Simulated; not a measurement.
What PBE and HSE06 cost for ThTe2

The system is a crystal of composition ThTe2. A run at the HSE06 level (3 atoms, 4×4×2 k mesh) took 22 s, on 2 threads of an Intel Xeon 6975P-C (Granite Rapids). Every run below took under a minute.

Cell: 3 atoms, space group P-3m1, edges of 4.547, 4.547 and 8.050 Å, angles of 90°, 90° and 120°, 48.05 Å³ per atom. Single points with forces, stress, populations and fields on a grid, run with an electronic-structure code. Settings: no spin polarisation. Each one ran with 2 threads of an Intel Xeon 6975P-C (Granite Rapids).

Method  Basis        k mesh  Gap (eV)  Pressure (GPa)  Largest force (eV/Å)  Wall time  Notes
PBE     PAW, 420 eV  6×6×4   1.74      −0.1            0.001                 15 s       also bands on a path, DOS and Bader charges
r²SCAN  PAW, 500 eV  6×6×4   2.08      −0.1            0.008                 4.4 s
HSE06   PAW, 420 eV  4×4×2   2.29      −0.5            0.077                 22 s

No ratio to PBE is drawn for r²SCAN or HSE06, since the runs differ in settings.

The HSE06 run was launched with:
    dft run input.yaml --threads 2 --pin off --max-ram 3072MiB --backend cpu --events-out ev --progress --plain --runs-dir out

Each time is the wall time of a single run on a host shared with other jobs, which makes it rough. The program was a development build of December 2026, and later builds may differ in speed. Gaps are read on the k mesh, which can miss the band edges. The results hold for the settings shown, and need not be converged.
